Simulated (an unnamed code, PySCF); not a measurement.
# How long does B3LYP take for C5H6FN?

C5H6FN (SMILES Cn1ccc(F)c1) has 13 atoms, and is taken here as neutral and with spin multiplicity 1. An NMR calculation at the B3LYP/IGLO-II level (190 basis functions) took 31 s in PySCF, on 1 thread of an Arm Neoverse N1.

Neighbour distances: C–F 1.35 Å, C–N 1.36 to 1.44 Å, C–C 1.37 to 1.40 Å, C–H 1.07 to 1.09 Å. NMR calculations with field gradients, run with PySCF 2.14.0 (with in-house routines). Settings: density fitting. Hardware for each run: 1 thread of an Arm Neoverse N1.
- B97-D (pcseg-1, 128 functions; continuum solvent, methanol): 18 s; mean C shielding 90.9 ppm, mean H shielding 26.88 ppm, HOMO–LUMO gap 5.08 eV
- B3LYP (IGLO-II, 190 functions): 31 s; mean C shielding 78.0 ppm, mean H shielding 27.42 ppm, HOMO–LUMO gap 6.46 eV
- PBE0 (pcSseg-1, 149 functions): 24 s; mean C shielding 80.6 ppm, mean H shielding 26.76 ppm, HOMO–LUMO gap 6.96 eV

No ratio to B97-D/pcseg-1 is drawn for B3LYP/IGLO-II or PBE0/pcSseg-1, since the runs differ in settings.

Neighbour distances: C–F 1.35 Å, C–N 1.36 to 1.44 Å, C–C 1.37 to 1.40 Å, C–H 1.07 to 1.09 Å. Single point, computed with the unnamed code. Settings: def2-SVP (128 functions); no search from other starts. r²SCAN-D4 result: energy −348.26468 hartree, HOMO–LUMO gap 5.36 eV.

The r²SCAN-D4/def2-SVP run was launched with `dft run input.yaml --threads 2 --pin off --max-ram 5220MiB --events-out events.jsonl --progress --plain --runs-dir runs`.

Times are wall-clock times, each measured once on a shared host, where other jobs can slow it. The unnamed code was a development build of December 2026. Results belong to these settings; their convergence is not shown here.
